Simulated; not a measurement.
# Timings for LaZn: PBE, r²SCAN and more

The system is a crystal of composition LaZn. A relaxation of cell and atoms at the r²SCAN level (2 atoms, 10×10×10 k mesh) needed 25 s, on 1 thread of an Arm Neoverse V1.

Starting cell: 2 atoms, space group Pm-3m, edges of 3.750 Å, angles of 90°, 26.37 Å³ per atom. Relaxations of cell and atoms, run with an electronic-structure code. Settings: no spin polarisation.

| Method | Basis | k mesh | Relaxed volume (Å³/atom) | Gap (eV) | Wall time | Hardware | Notes |
| --- | --- | --- | --- | --- | --- | --- | --- |
| PBE | PAW, 420 eV | 12×12×12 | 26.62 | none | 20 s | 1 thread, Intel Xeon 6975P-C (Granite Rapids) | also fields on a grid |
| PBEsol | PAW, 420 eV | 12×12×12 | 25.10 | none | 8.5 s | 1 thread, AMD EPYC 9R45 (Zen 5) | also fields on a grid |
| r²SCAN | PAW, 500 eV | 10×10×10 | 26.51 | none | 25 s | 1 thread, Arm Neoverse V1 |  |

No ratio to PBE is drawn for r²SCAN, since the runs differ in hardware and settings.

The r²SCAN run was launched with `dft run input.yaml --threads 1 --pin off --max-ram 3072MiB --backend cpu --events-out ev --progress --plain --runs-dir out`.

Times are wall-clock times, each measured once on a host shared with other jobs, which makes it rough. The times of the program are those of a development build of December 2026. The results hold for the settings shown, and need not be converged.
